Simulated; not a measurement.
# How long does RPA@PBE take for CNa8?

CNa8 has 9 atoms, and is taken here with a charge of −1 and with spin multiplicity 2. A run at the RPA@PBE/def2-TZVPD level (317 basis functions) finished in 47 s, on 4 threads of an Arm Neoverse V2, building on an earlier run.

Neighbour distances: Na–Na 3.43 to 3.91 Å, Na–C 2.39 Å. Single points, computed with an electronic-structure code. Settings: unrestricted; no search from other starts. Each run used 4 threads of an Arm Neoverse V2.

| Method | Basis | Energy (hartree) | Correlation energy (hartree) | Wall time | Notes |
| --- | --- | --- | --- | --- | --- |
| BLYP-D4 | def2-TZVPD (317 functions) | −1336.39099 | – | 46 s | started from an earlier run |
| PBE-D4 | def2-TZVPD (317 functions) | −1335.44014 | – | 28 s | started from an earlier run; also forces |
| r²SCAN-D4 | def2-TZVPD (317 functions) | −1336.12771 | – | 1.9 min | started from an earlier run |
| HF | STO-3G (77 functions) | −1314.49237 | – | 0.65 s |  |
| B3LYP-D4 | def2-TZVPD (317 functions) | −1336.50418 | – | 41 s | started from an earlier run |
| PBE0-D4 | def2-TZVPD (317 functions) | −1335.54197 | – | 45 s | started from an earlier run |
| r²SCAN0-D4 | def2-TZVPD (317 functions) | −1336.06447 | – | 72 s | started from an earlier run |
| MP2 | def2-TZVPD (317 functions) | −1334.14638 | −1.49945 | 1.9 min | 9 frozen orbitals; started from an earlier run |
| RPA@PBE | def2-TZVPD (317 functions) | −1334.99996 | −2.46513 | 47 s | 9 frozen orbitals; started from an earlier run |

No ratio to PBE-D4/def2-TZVPD is drawn for the higher levels, since the runs differ in settings. The highest filled level lies above zero in at least one run, where the extra charge is then held only by the finite basis. ⟨S²⟩ of the unrestricted determinant reaches 4.86, against 0.75 for a pure spin state.

The RPA@PBE/def2-TZVPD run was launched with `dft run in.yaml --threads 4 --pin off --events-out ev --progress --plain --max-ram 4787MiB`.

Times are wall-clock times, each measured once on a shared host, where other jobs can slow it. The program was a development build of December 2026, and later builds may differ in speed. The results hold for the settings shown, and need not be converged.
